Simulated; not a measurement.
What r²SCAN50 and PBE0 cost for C2H8N2OW

C2H8N2OW has 14 atoms, and is taken here with a charge of +1 and with spin multiplicity 2. A run at the PBE0/def2-SVPD level (202 basis functions) took 16 s, on 2 threads of an Intel Xeon 6975P-C (Granite Rapids).

Neighbour distances include: W–O 1.71 Å, W–N 1.75 to 1.95 Å, W–C 2.13 Å, C–N 1.42 Å. Single point with forces, computed with an electronic-structure code. Settings: ANO-RCC-VTZP (366 functions); unrestricted. r²SCAN50 took 4.5 min on 4 threads of an Arm Neoverse V2. Result: energy −16410.62284 hartree.

Another geometry was used too. Neighbour distances include: W–O 1.72 Å, W–N 1.75 to 1.95 Å, W–C 2.12 Å, C–N 1.42 Å. Single point, run with an electronic-structure code. Settings: def2-SVPD (202 functions); unrestricted; core potential. PBE0 took 16 s on 2 threads of an Intel Xeon 6975P-C (Granite Rapids). Result: energy −332.12707 hartree.

The PBE0/def2-SVPD run was launched with:
    dft run input.yaml --threads 2 --pin off --max-ram 6090MiB --events-out events.jsonl --progress --plain --runs-dir runs

Each time is the wall time of a single run on a host shared with other jobs, which makes it rough. The times of the program are those of a development build of December 2026. Unless noted, its times include a search for a lower state from other starts. The results hold for the settings shown, and need not be converged.
